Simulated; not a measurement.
# The cost of calculations on BSiNH4F2

BSiNH4F2 (SMILES N[SiH2]B(F)F) has 9 atoms, and is taken here as neutral and with spin multiplicity 3, which need not be its ground state. A run at the ωB97X/def2-mTZVP level (110 basis functions) finished in 13 s, on 2 threads of an AMD EPYC 9R45 (Zen 5). Every run below took under a minute.

Neighbour distances include: Si–N 1.72 Å, B–Si 2.04 Å, B–F 1.32 Å, Si–H 1.49 Å. Single points, computed with an electronic-structure code. Settings: unrestricted. Each one ran with 2 threads of an AMD EPYC 9R45 (Zen 5).

| Method | Basis | Energy (hartree) | Dipole (D) | Wall time | Notes |
| --- | --- | --- | --- | --- | --- |
| r²SCAN0-D3(BJ)-ATM | 6-31G (57 functions) | −570.80646 | 5.95 | 0.85 s | density fitting; also forces |
| ωB97X | def2-mTZVP (110 functions) | −571.91982 | – | 13 s | scalar-relativistic |

No cost ratio is given, since the runs differ in settings.

The ωB97X/def2-mTZVP run was launched with `dft run in.yaml --threads 2 --pin off --events-out ev --progress --plain --max-ram 4352MiB`.

Times are wall-clock times, each measured once on a shared host, where other jobs can slow it. The program was a development build of December 2026, and later builds may differ in speed. Unless noted, its times include a search for a lower state from other starts. The results hold for the settings shown, and need not be converged.
